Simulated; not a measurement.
C2H8AlNO at 12 levels of theory: results, times and hardware

C2H8AlNO has 13 atoms, and is taken here as neutral and with spin multiplicity 1. A run at the CCSD(T)/def2-TZVPP level (278 basis functions) took 98 s, on 8 threads of a virtual AMD Turin. Every run below took under five minutes.

Neighbour distances include: Al–O 1.70 Å, Al–N 1.77 Å, Al–C 1.95 Å, C–C 1.53 Å. The geometry need not be a minimum. Single points, computed with an electronic-structure code. Hardware for each run: 8 threads of a virtual AMD Turin.

Method     Basis                       Energy (hartree)  Correlation energy (hartree)  HOMO–LUMO gap (eV)  Wall time  Notes
BLYP-D4    def2-TZVPP (278 functions)  −453.57907        –                             –                   2.6 s
PBE-D4     def2-TZVPP (278 functions)  −453.24236        –                             –                   2.6 s
B97M-V     def2-TZVPP (278 functions)  −453.54806        –                             –                   6.0 s
r²SCAN-D4  def2-TZVPP (278 functions)  −453.49524        –                             –                   3.5 s
HF         STO-3G (37 functions)       −446.15186        –                             –                   0.35 s
B3LYP-D4   def2-TZVPP (278 functions)  −453.68429        –                             –                   2.8 s
PBE0-D4    def2-TZVPP (278 functions)  −453.28396        –                             7.38                2.7 s
ωB97M-V    def2-TZVPP (278 functions)  −453.52855        –                             –                   4.9 s
PBE-QIDH   def2-TZVPP (278 functions)  −453.16497        –                             –                   5.5 s      9 frozen orbitals
MP2        def2-QZVPP (538 functions)  −452.80288        −0.95576                      –                   16 s       9 frozen orbitals
RPA@PBE    def2-TZVPP (278 functions)  −453.22877        −1.45077                      –                   9.5 s      9 frozen orbitals
CCSD(T)    def2-TZVPP (278 functions)  −452.79364        −0.96455                      –                   98 s       9 frozen orbitals

At the same numerical settings on the same kind of machine, PBE-QIDH/def2-TZVPP took about 2.2 times as long as PBE-D4/def2-TZVPP, RPA@PBE/def2-TZVPP about 3.7 times and CCSD(T)/def2-TZVPP about 38 times. No ratio to PBE-D4/def2-TZVPP is drawn for MP2/def2-QZVPP, since the runs differ in settings.

The CCSD(T)/def2-TZVPP run was launched with:
    dft run in.yaml --threads 8 --pin off --events-out ev --progress --plain --max-ram 19148MiB

Times are wall-clock times, each measured once on a shared host, where other jobs can slow it. The program was a development build of December 2026, and later builds may differ in speed. Unless noted, its times include a search for a lower state from other starts. The results hold for the settings shown, and need not be converged.
